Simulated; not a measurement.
# C5H6FGa at 2 levels of theory: results, times and hardware

C5H6FGa has 13 atoms, and is taken here as neutral and with spin multiplicity 1. A run at the r²SCAN-D4/def2-SVP level (146 basis functions) finished in 1.9 s, on 4 threads of an Arm Neoverse V2. Every run below took under ten seconds.

Neighbour distances: Ga–F 1.82 Å, C–C 1.20 to 1.50 Å, C–H 1.05 to 1.09 Å. No bond of normal length joins C5H6 and GaF, which come within 3.22 Å. Single points, run with an electronic-structure code. Hardware for each run: 4 threads of an Arm Neoverse V2.

| Method | Basis | Energy (hartree) | Wall time | Notes |
| --- | --- | --- | --- | --- |
| r²SCAN-D4 | def2-SVP (146 functions) | −2218.15925 | 1.9 s | no search from other starts |
| HF | STO-3G (54 functions) | −2189.25148 | 1.0 s |  |

No ratio is drawn from the two times, since the runs differ in settings.

The r²SCAN-D4/def2-SVP run was launched with `dft run input.yaml --threads 4 --pin off --max-ram 7830MiB --events-out events.jsonl --progress --plain --runs-dir runs`.

Each time is the wall time of a single run on a host shared with other jobs, which makes it rough. The program was a development build of December 2026, and later builds may differ in speed. Unless noted, its times include a search for a lower state from other starts. The results hold for the settings shown, and need not be converged.
